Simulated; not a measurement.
AlSn2H4O at 2 levels of theory: results, times and hardware

AlSn2H4O has 8 atoms, and is taken here with a charge of +1 and with spin multiplicity 3, which need not be its ground state. A run at the PBE0/def2-TZVPD level (231 basis functions) took 23 s, on 2 threads of an Arm Neoverse V1.

Neighbour distances include: Sn–Sn 2.95 Å, Al–Sn 2.88 to 3.01 Å, Sn–O 2.28 Å, Al–O 1.78 Å. Single point, run with an electronic-structure code. Settings: def2-TZVPD (231 functions); unrestricted; core potential. PBE0 took 23 s on 2 threads of an Arm Neoverse V1. Result: energy −748.30126 hartree.

Another geometry was used too. Neighbour distances include: Sn–Sn 2.84 Å, Al–Sn 2.84 to 2.90 Å, Sn–O 2.23 Å, Al–O 1.80 Å. Single point, computed with an electronic-structure code. Settings: def2-SVP (104 functions); unrestricted; no search from other starts; core potential. r²SCAN-D4 took 5.7 s on 2 threads of an Arm Neoverse V1. Result: energy −748.38142 hartree.

The PBE0/def2-TZVPD run was launched with:
    dft run input.yaml --threads 2 --pin off --max-ram 4350MiB --events-out events.jsonl --progress --plain --runs-dir runs

Each time is the wall time of a single run on a shared host, where other jobs can slow it. The program was a development build of December 2026, and later builds may differ in speed. Unless noted, its times include a search for a lower state from other starts. Results belong to these settings; their convergence is not shown here.
